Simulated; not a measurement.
Timings for CH6AlGa: HF and r²SCAN

CH6AlGa (SMILES [CH3][Ga+][AlH3-]) has 9 atoms, and is taken here as neutral and with spin multiplicity 1. A run at the r²SCAN-D4/def2-SVP level (94 basis functions) finished in 1.6 s, on 2 threads of an Arm Neoverse V1. Every run below took under ten seconds.

Neighbour distances: Ga–Al 2.68 Å, Ga–C 2.11 Å, Al–H 1.58 Å, C–H 1.10 Å. Single points, run with an electronic-structure code. Each one ran with 2 threads of an Arm Neoverse V1.

Method     Basis                    Energy (hartree)  Wall time  Notes
r²SCAN-D4  def2-SVP (94 functions)  −2208.54038       1.6 s      no search from other starts
HF         STO-3G (38 functions)    −2180.69535       1.2 s

No ratio is drawn from the two times, since the runs differ in settings.

The r²SCAN-D4/def2-SVP run was launched with:
    dft run input.yaml --threads 2 --pin off --max-ram 4350MiB --events-out events.jsonl --progress --plain --runs-dir runs

Each time is the wall time of a single run on a shared host, where other jobs can slow it. The times of the program are those of a development build of December 2026. Unless noted, its times include a search for a lower state from other starts. Results belong to these settings; their convergence is not shown here.
